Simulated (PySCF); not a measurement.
# The cost of calculations on HfH2OCl4

HfH2OCl4 has 8 atoms, and is taken here as neutral and with spin multiplicity 1. A run at the CCSD(T)/def2-SVP level (128 basis functions) took 5.6 min in PySCF, on 2 threads of an Intel Xeon Platinum 8259CL (Cascade Lake). Every run below took under ten minutes.

Neighbour distances include: Hf–Cl 2.33 to 2.80 Å, Hf–O 2.02 Å, Hf–H 2.49 Å, Cl–H 1.41 Å. The geometry comes from a search for a transition state. Single points, run with PySCF 2.14.0. Settings: density fitting; core potential. Each one ran with 2 threads of an Intel Xeon Platinum 8259CL (Cascade Lake).

| Method | Basis | Energy (hartree) | Correlation energy (hartree) | HOMO–LUMO gap (eV) | Dipole (D) | Wall time | Notes |
| --- | --- | --- | --- | --- | --- | --- | --- |
| PBE-D4 | def2-TZVPP (283 functions) | −1964.86624 | – | 5.06 | 3.09 | 42 s |  |
| SVWN5 | def2-TZVPP (283 functions) | −1959.10415 | – | 4.94 | 3.12 | 33 s |  |
| r²SCAN-D4 | def2-TZVPP (283 functions) | −1965.54432 | – | 5.60 | 3.19 | 65 s |  |
| B3LYP-D4 | def2-TZVPP (283 functions) | −1965.75700 | – | 6.79 | 3.15 | 30 s |  |
| PBE0-D4 | def2-TZVPP (283 functions) | −1964.97707 | – | 7.28 | 3.18 | 30 s |  |
| ωB97M-V | def2-TZVPP (283 functions) | −1965.47695 | – | 11.59 | 3.23 | 2.4 min |  |
| PBE-QIDH | def2-TZVPP (283 functions) | −1964.55157 | – | – | – | 33 s | 21 frozen orbitals |
| MP2 | def2-TZVPP (283 functions) | −1963.26500 | −1.34635 | – | – | 14 s | 21 frozen orbitals |
| CCSD(T) | def2-SVP (128 functions) | −1962.21424 | −1.03443 | – | – | 5.6 min | 21 frozen orbitals |

At the same numerical settings on the same kind of machine, ωB97M-V/def2-TZVPP took about 3.5 times as long as PBE-D4/def2-TZVPP, PBE-QIDH/def2-TZVPP about 0.79 times and MP2/def2-TZVPP about 0.34 times. A ratio under one can come from fewer iterations or a quieter host. No ratio to PBE-D4/def2-TZVPP is drawn for CCSD(T)/def2-SVP, since the runs differ in settings.

The CCSD(T)/def2-SVP run was launched with `python input.py`.

Times are wall-clock times, each measured once on a host shared with other jobs, which makes it rough. Results belong to these settings; their convergence is not shown here.
